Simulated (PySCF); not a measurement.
# Timings for C4H11AlO: ωB97X and PBE0

C4H11AlO (SMILES C=[CH][AlH2-][O+](C)C) has 17 atoms, and is taken here as neutral and with spin multiplicity 1. An NMR calculation at the PBE0/pcSseg-1 level (164 basis functions) needed 14 s in PySCF, on 1 thread of an Intel Xeon 6975P-C (Granite Rapids). Every run below took under a minute.

Neighbour distances include: Al–O 1.91 Å, Al–C 2.00 Å, C–O 1.41 Å, C–C 1.33 Å. NMR calculations, computed with PySCF 2.14.0 (with in-house routines). Settings: pcSseg-1 (164 functions); density fitting. Each one ran with 1 thread of an Intel Xeon 6975P-C (Granite Rapids).

| Method | Mean C shielding (ppm) | Mean H shielding (ppm) | HOMO–LUMO gap (eV) | Wall time | Notes |
| --- | --- | --- | --- | --- | --- |
| PBE0 | 79.1 | 27.04 | 7.21 | 14 s |  |
| ωB97X | 81.8 | 27.16 | 11.90 | 23 s | continuum solvent, dimethylsulfoxide; also field gradients |

No cost ratio is given, since the runs differ in settings.

Times are wall-clock times, each measured once on a host shared with other jobs, which makes it rough. The results hold for the settings shown, and need not be converged.
